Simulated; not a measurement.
# HfGa31As32: results and run times by method

The system is a supercell of composition HfGa31As32 with a charge of −1 per cell. A run at the HSE06 level (64 atoms, 1×1×1 shifted k mesh) needed 1.9 min, on one NVIDIA GB200 GPU and 8 threads of an Arm Neoverse V2.

Cell: 64 atoms, edges of 11.320 Å, angles of 90°, 22.67 Å³ per atom. Single point with forces, populations and analysis of states, computed with an electronic-structure code. Settings: plane waves to 420 eV with PAW; a 1×1×1 shifted k mesh; spin-polarised; symmetry off. HSE06 took 1.9 min on one NVIDIA GB200 GPU and 8 threads of an Arm Neoverse V2. Result: largest force 0.254 eV/Å.

At one k point in this cell, the results of HSE06 may be off.

Starting cell: 64 atoms, edges of 11.320 Å, angles of 90°, 22.67 Å³ per atom. Its atoms' positions may differ from those above. Relaxation of the atoms, computed with an electronic-structure code. Further output: populations. Settings: plane waves to 420 eV with PAW; a 1×1×1 shifted k mesh; no spin polarisation; symmetry off. PBEsol took 5.1 s on one NVIDIA GB200 GPU and 8 threads of an Arm Neoverse V2. Result: gap 0.04 eV.

The HSE06 run was launched with `dft run in.yaml --threads 8 --pin off --max-ram 118750MiB --runs-dir r --events-out ev --progress --plain --backend cuda --devices 0, --max-vram 170GiB`.

Times are wall-clock times, each measured once on a host shared with other jobs, which makes it rough. Other jobs may have used the GPU too. The times of the program are those of a development build of December 2026. With spin, its times can include a search for a lower state. Gaps lie between the cell's highest filled and lowest empty level on the k mesh. The results hold for the settings shown, and need not be converged.
